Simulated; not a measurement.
The cost of calculations on BSi4NH12

BSi4NH12 (SMILES BN([SiH2][SiH3])[SiH2][SiH3]) has 18 atoms, and is taken here as neutral and with spin multiplicity 1. A run at the CCSD(T)/def2-SVP level (160 basis functions) finished in 29 s, on 4 threads of an Arm Neoverse V1. Every run below took under a minute.

Neighbour distances include: Si–Si 2.34 Å, Si–N 1.76 Å, B–N 1.41 Å, Si–H 1.49 Å. Single points, computed with an electronic-structure code. Each run used 4 threads of an Arm Neoverse V1.

Method        Basis                       Energy (hartree)  Correlation energy (hartree)  HOMO–LUMO gap (eV)  Dipole (D)  Wall time  Notes
LDA           def2-TZVPP (398 functions)  −1239.42991       –                             4.94                –           3.9 s
BLYP-D4       def2-TZVPP (398 functions)  −1244.87530       –                             5.13                –           6.5 s
B97M-V        def2-TZVPP (398 functions)  −1244.61762       –                             5.63                –           28 s
r²SCAN-D4     def2-TZVPP (398 functions)  −1244.75173       –                             5.64                0.63        14 s       also forces
CAM-B3LYP-D4  def2-TZVPP (398 functions)  −1244.90192       –                             9.50                –           14 s
HSE06-D4      def2-TZVPP (398 functions)  −1244.29006       –                             6.37                –           13 s
PBE0-D4       def2-TZVPP (398 functions)  −1244.32358       –                             7.15                –           12 s
B2PLYP        def2-TZVPP (398 functions)  −1244.34280       –                             –                   –           19 s       22 frozen orbitals
MP2           def2-TZVPP (398 functions)  −1242.80562       −0.81672                      –                   –           14 s       22 frozen orbitals
RPA@PBE       def2-TZVPP (398 functions)  −1243.44764       −1.55123                      –                   –           18 s       22 frozen orbitals
CCSD(T)       def2-SVP (160 functions)    −1242.26279       −0.78132                      –                   –           29 s       22 frozen orbitals

With matching settings and hardware, B2PLYP/def2-TZVPP took about 4.9 times as long as LDA/def2-TZVPP, MP2/def2-TZVPP about 3.6 times and RPA@PBE/def2-TZVPP about 4.5 times. No ratio to LDA/def2-TZVPP is drawn for r²SCAN-D4/def2-TZVPP or CCSD(T)/def2-SVP, since the runs differ in settings.

The CCSD(T)/def2-SVP run was launched with:
    dft run in.yaml --threads 4 --pin off --events-out ev --progress --plain --max-ram 11315MiB

Each time is the wall time of a single run on a host shared with other jobs, which makes it rough. The program was a development build of December 2026, and later builds may differ in speed. Unless noted, its times include a search for a lower state from other starts. The results hold for the settings shown, and need not be converged.
